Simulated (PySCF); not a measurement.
# C4H10O2Se: results and run times by method

C4H10O2Se (SMILES CC[Se](=O)COC) has 17 atoms, and is taken here as neutral and with spin multiplicity 1. An NMR calculation at the PBE0/pcSseg-1 level (193 basis functions) finished in 35 s in PySCF, on 1 thread of an Arm Neoverse V1. Every run below took under a minute.

Neighbour distances include: Se–O 1.61 Å, C–Se 1.98 Å, C–O 1.39 to 1.41 Å, C–C 1.52 Å. NMR calculations, run with PySCF 2.14.0 (with in-house routines). Settings: pcSseg-1 (193 functions); density fitting. Hardware for each run: 1 thread of an Arm Neoverse V1.

| Method | Mean C shielding (ppm) | Mean H shielding (ppm) | HOMO–LUMO gap (eV) | Wall time | Notes |
| --- | --- | --- | --- | --- | --- |
| PBE0 | 132.2 | 28.82 | 6.72 | 35 s | also field gradients |
| X3LYP | 125.4 | 28.91 | 6.38 | 28 s |  |

No cost ratio is given, since the runs differ in settings.

Each time is the wall time of a single run on a shared host, where other jobs can slow it. The results hold for the settings shown, and need not be converged.
